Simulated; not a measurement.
# Timings for NbSF3: PBE, CCSD(T) and more

NbSF3 (SMILES [F][Nb]([F])([F])=[S]) has 5 atoms, and is taken here as neutral and with spin multiplicity 3, which need not be its ground state. A run at the CCSD(T)/def2-SVP level (91 basis functions) finished in 5.3 min, on 1 thread of an Arm Neoverse V2.

Neighbour distances: Nb–S 2.13 Å, Nb–F 1.85 Å. Single points, computed with an electronic-structure code. Settings: def2-SVP (91 functions); unrestricted; core potential. Each one ran with 1 thread of an Arm Neoverse V2.

| Method | Energy (hartree) | Correlation energy (hartree) | Wall time | Notes |
| --- | --- | --- | --- | --- |
| BLYP | −754.43193 | – | 98 s |  |
| PBE | −754.04887 | – | 92 s |  |
| HF | −751.99485 | – | 41 s |  |
| MP2 | −752.93502 | −0.94017 | 45 s | 8 frozen orbitals |
| CCSD(T) | −752.97339 | −0.97854 | 5.3 min | 8 frozen orbitals |

No ratio to PBE is drawn for MP2 or CCSD(T), because of different settings or searches for a lower state. MP2 gives 96 % of the correlation energy of CCSD(T).

Another geometry was used too. Neighbour distances: Nb–S 2.15 Å, Nb–F 1.86 Å. Single points, run with an electronic-structure code. Settings: def2-TZVP (170 functions); unrestricted; no search from other starts; core potential. Each run used 2 threads of an Arm Neoverse V2.

| Method | Energy (hartree) | Wall time | Notes |
| --- | --- | --- | --- |
| PBE-D4 | −754.58269 | 9.0 s | started from an earlier run |
| r²SCAN-D4 | −754.88989 | 21 s | started from an earlier run |
| PBE0-D4 | −754.56478 | 16 s |  |

No ratio to PBE-D4 is drawn for r²SCAN-D4 or PBE0-D4, because of different settings or a start from an earlier run.

The CCSD(T)/def2-SVP run was launched with `dft run job.yaml --threads 1 --pin off --max-ram 2610MiB --events-out events.jsonl --progress --plain --runs-dir runs`.

Each time is the wall time of a single run on a host shared with other jobs, which makes it rough. The program was a development build of December 2026, and later builds may differ in speed. Unless noted, its times include a search for a lower state from other starts. Results belong to these settings; their convergence is not shown here.
